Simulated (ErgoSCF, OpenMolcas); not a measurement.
# Timings for C8H18: PBE and TPSSh

C8H18 has 26 atoms, and is taken here with a charge of −1 and with spin multiplicity 2. A run at the TPSSh/6-31G level (108 basis functions) took 35 s in OpenMolcas, on 1 thread of an Arm Neoverse V2. Every run below took under five minutes.

Neighbour distances: C–C 1.52 to 1.54 Å, C–H 1.09 to 1.10 Å. Single point with forces, computed with OpenMolcas 26.06. Settings: 6-31G (108 functions); unrestricted. TPSSh took 35 s on 1 thread of an Arm Neoverse V2. Result: energy −315.51593 hartree.

The highest filled level lies above zero in at least one run, where the extra charge is then held only by the finite basis.

The geometry is the same as above. Single point, run with ErgoSCF 3.8. Settings: 3-21G (108 functions); unrestricted. PBE took 1.7 min on 1 thread of an Intel Xeon 6975P-C (Granite Rapids). Result: energy −313.38604 hartree.

The TPSSh/6-31G run was launched with `pymolcas job.inp > job.log`.

Each time is the wall time of a single run on a host shared with other jobs, which makes it rough. The results hold for the settings shown, and need not be converged.
